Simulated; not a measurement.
# LiSn3: results and run times by method

The system is a crystal of composition LiSn3. A relaxation of cell and atoms at the r²SCAN level (4 atoms, 14×14×14 k mesh) took 65 s, on 4 threads of an Arm Neoverse V2.

Starting cell: 4 atoms, space group I4/mmm, edges of 5.732 Å, angles of 133.2°, 133.2° and 68.3°, 24.56 Å³ per atom. Relaxations of cell and atoms, run with an electronic-structure code. Settings: a 14×14×14 k mesh; no spin polarisation.

| Method | Basis | Relaxed volume (Å³/atom) | Gap (eV) | Wall time | Hardware |
| --- | --- | --- | --- | --- | --- |
| PBE | PAW, 420 eV | 25.25 | none | 3.7 min | 1 thread, Intel Xeon Platinum 8259CL (Cascade Lake) |
| r²SCAN | PAW, 500 eV | 24.61 | none | 65 s | 4 threads, Arm Neoverse V2 |

No ratio is drawn from the two times, since the runs differ in hardware and settings.

The r²SCAN run was launched with `dft run input.yaml --threads 4 --pin off --max-ram 10240MiB --backend cpu --events-out ev --progress --plain --runs-dir out`.

Times are wall-clock times, each measured once on a host shared with other jobs, which makes it rough. The times of the program are those of a development build of December 2026. Results belong to these settings; their convergence is not shown here.
